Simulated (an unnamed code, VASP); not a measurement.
# The cost of calculations on Co

The system is a crystal of composition Co.

Starting cell: 1 atom, space group Fm-3m, edges of 2.537 Å, angles of 60°, 11.55 Å³ per atom. Relaxations of cell and atoms, computed with VASP 6.6.1. Settings: an 8×8×8 k mesh; no spin polarisation.
- LDA (plane waves to 600 eV with PAW (Co)): 7.6 s with 1 MPI rank on an AMD EPYC 9R45 (Zen 5); relaxed volume 9.57 Å³/atom, no gap
- r²SCAN (plane waves to 660 eV with PAW (Co)): 2.2 min with 1 MPI rank on an Intel Xeon Platinum 8259CL (Cascade Lake); relaxed volume 9.95 Å³/atom, no gap

No ratio is drawn from the two times, since the runs differ in hardware and settings. The time of r²SCAN includes a first relaxation with PBE, which took 22 s.

Another cell: 2 atoms, space group Fm-3m, edges of 2.524, 5.047 and 2.524 Å, angles of 60°, 11.36 Å³ per atom. Single point with forces, stress and fields on a grid, run with the unnamed code. Settings: plane waves to 420 eV with PAW; a 6×3×6 k mesh; spin-polarised; HSE06. Result: no gap, pressure −2.3 GPa, net moment 3.72 μB.

The HSE06 run was launched with `dft run input.yaml --threads 4 --pin off --max-ram 10240MiB --backend cpu --events-out ev --progress --plain --runs-dir out`.

Each time is the wall time of a single run on a shared host, where other jobs can slow it. The unnamed code was a development build of December 2026. The 6×3×6 mesh is coarse, and a denser one would cost more. The results hold for the settings shown, and need not be converged.
